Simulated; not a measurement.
# TlGaTe2 at 3 levels of theory: results, times and hardware

The system is a crystal of composition TlGaTe2. A run at the HSE06 level (4 atoms, 4×4×2 k mesh) finished in 38 s, on 4 threads of an Arm Neoverse N1.

Cell: 4 atoms, space group P4/mmm, edges of 4.370, 4.370 and 6.095 Å, angles of 90°, 29.10 Å³ per atom. Single points, run with an electronic-structure code. Settings: no spin polarisation.

| Method | Basis | k mesh | Gap (eV) | Pressure (GPa) | Wall time | Hardware | Notes |
| --- | --- | --- | --- | --- | --- | --- | --- |
| PBE | PAW, 420 eV | 4×4×4 | none | – | 7.4 s | 4 threads, Arm Neoverse V1 | also bands on a path and Wannier functions |
| r²SCAN | PAW, 500 eV | 4×4×4 | none | −0.1 | 6.0 s | 4 threads, Arm Neoverse N1 | also forces and stress |
| HSE06 | PAW, 420 eV | 4×4×2 | none | 0.3 | 38 s | 4 threads, Arm Neoverse N1 | also forces and stress |

No ratio to PBE is drawn for r²SCAN or HSE06, since the runs differ in hardware and settings.

The HSE06 run was launched with `dft run input.yaml --threads 4 --pin off --max-ram 3686MiB --backend cpu --events-out ev --progress --plain --runs-dir out`.

Each time is the wall time of a single run on a shared host, where other jobs can slow it. The times of the program are those of a development build of December 2026. The 4×4×2 mesh is coarse, and a denser one would cost more. The results hold for the settings shown, and need not be converged.
